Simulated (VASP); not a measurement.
# Mo5Si: results and run times by method

The system is a slab of composition Mo5Si. A run at the r²SCAN level (6 atoms, 9×9×1 k mesh) needed 30 min in VASP, with 1 MPI rank on a virtual AMD Turin.

Cell: 6 atoms, edges of 3.111, 3.111 and 25.223 Å, angles of 90°. Single point with forces and stress, computed with VASP 6.6.1. Settings: plane waves to 520 eV with PAW (Mo_sv, Si); a 9×9×1 k mesh; no spin polarisation. LDA took 6.5 min with 1 MPI rank on an Intel Xeon Platinum 8259CL (Cascade Lake). Result: no gap, largest force 1.324 eV/Å.

The forces show that the atoms are well away from equilibrium.

Another structure of this composition: 6 atoms, edges of 3.150, 3.150 and 25.301 Å, angles of 90°. Single point with forces and stress, computed with VASP 6.6.1. Settings: plane waves to 440 eV with PAW (Mo_sv, Si); a 9×9×1 k mesh; no spin polarisation. r²SCAN took 30 min with 1 MPI rank on a virtual AMD Turin. Result: no gap, largest force 1.369 eV/Å.

The forces show that the atoms are well away from equilibrium. The time of r²SCAN includes a first step with PBE, which took 11 min. A busy host probably lengthened the run of r²SCAN.

Each step of the r²SCAN run was launched with `mpirun -np 1 vasp_std > vasp.out`.

Times are wall-clock times, each measured once on a shared host, where other jobs can slow it. Results belong to these settings; their convergence is not shown here.
